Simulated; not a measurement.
The cost of calculations on CH4BN

CH4BN (SMILES BN=C) has 7 atoms, and is taken here as neutral and with spin multiplicity 1. A run at the CCSD(T)/def2-TZVPP level (149 basis functions) took 12 s, on 2 threads of an Arm Neoverse V1. Every run below took under a minute.

Neighbour distances: C–N 1.24 Å, B–N 1.35 Å, C–H 1.09 Å, B–H 1.20 Å. Single points, computed with an electronic-structure code. Hardware for each run: 2 threads of an Arm Neoverse V1.

Method     Basis                       Energy (hartree)  Correlation energy (hartree)  HOMO–LUMO gap (eV)  Dipole (D)  Wall time  Notes
LDA        def2-TZVPP (149 functions)  −119.02937        –                             4.56                –           0.65 s
revPBE-D4  def2-TZVPP (149 functions)  −120.12654        –                             4.66                –           1.0 s
B97M-V     def2-TZVPP (149 functions)  −120.14853        –                             5.22                –           4.6 s
r²SCAN-D4  def2-TZVPP (149 functions)  −120.07247        –                             5.07                2.05        2.4 s      also forces
HSE06-D4   def2-TZVPP (149 functions)  −119.98900        –                             6.22                –           1.4 s
PBE0-D4    def2-TZVPP (149 functions)  −119.99625        –                             7.01                –           1.2 s
ωB97X-V    def2-TZVPP (149 functions)  −120.10744        –                             11.73               –           3.7 s
B2PLYP     def2-TZVPP (149 functions)  −120.04127        –                             –                   –           2.3 s      3 frozen orbitals
MP2        def2-QZVPP (291 functions)  −119.86753        −0.49667                      –                   –           7.5 s      3 frozen orbitals
RPA@PBE    def2-TZVPP (149 functions)  −120.12009        −0.78889                      –                   –           2.2 s      3 frozen orbitals
CCSD(T)    def2-TZVPP (149 functions)  −119.87974        −0.51461                      –                   –           12 s       3 frozen orbitals

At the same numerical settings on the same kind of machine, B2PLYP/def2-TZVPP took about 2.3 times as long as revPBE-D4/def2-TZVPP, RPA@PBE/def2-TZVPP about 2.2 times and CCSD(T)/def2-TZVPP about 12 times. No ratio to revPBE-D4/def2-TZVPP is drawn for r²SCAN-D4/def2-TZVPP or MP2/def2-QZVPP, since the runs differ in settings.

The CCSD(T)/def2-TZVPP run was launched with:
    dft run in.yaml --threads 2 --pin off --events-out ev --progress --plain --max-ram 4352MiB

Each time is the wall time of a single run on a host shared with other jobs, which makes it rough. The program was a development build of December 2026, and later builds may differ in speed. Unless noted, its times include a search for a lower state from other starts. Results belong to these settings; their convergence is not shown here.
